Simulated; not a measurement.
# How long does PBE0 take for C2H6S2?

C2H6S2 (SMILES CCSS) has 10 atoms, and is taken here as neutral and with spin multiplicity 3, which need not be its ground state. A run at the PBE0/def2-TZVPD level (220 basis functions) took 21 s, on 2 threads of an Arm Neoverse V2. Every run below took under a minute.

Neighbour distances include: S–S 2.09 Å, C–S 1.84 Å, C–C 1.52 Å, S–H 1.36 Å. Single point, computed with an electronic-structure code. Settings: def2-TZVPD (220 functions); unrestricted. PBE0 took 21 s on 2 threads of an Arm Neoverse V2. Result: energy −875.75417 hartree.

Another geometry was used too. Neighbour distances include: S–S 2.04 Å, C–S 1.84 Å, C–C 1.51 Å, S–H 1.34 Å. Single point, run with an electronic-structure code. Settings: def2-SVP (94 functions); unrestricted; no search from other starts. r²SCAN-D4 took 2.9 s on 2 threads of an Arm Neoverse V2. Result: energy −875.63955 hartree.

The PBE0/def2-TZVPD run was launched with `dft run input.yaml --threads 2 --pin off --max-ram 4350MiB --events-out events.jsonl --progress --plain --runs-dir runs`.

Times are wall-clock times, each measured once on a shared host, where other jobs can slow it. The program was a development build of December 2026, and later builds may differ in speed. Unless noted, its times include a search for a lower state from other starts. Results belong to these settings; their convergence is not shown here.
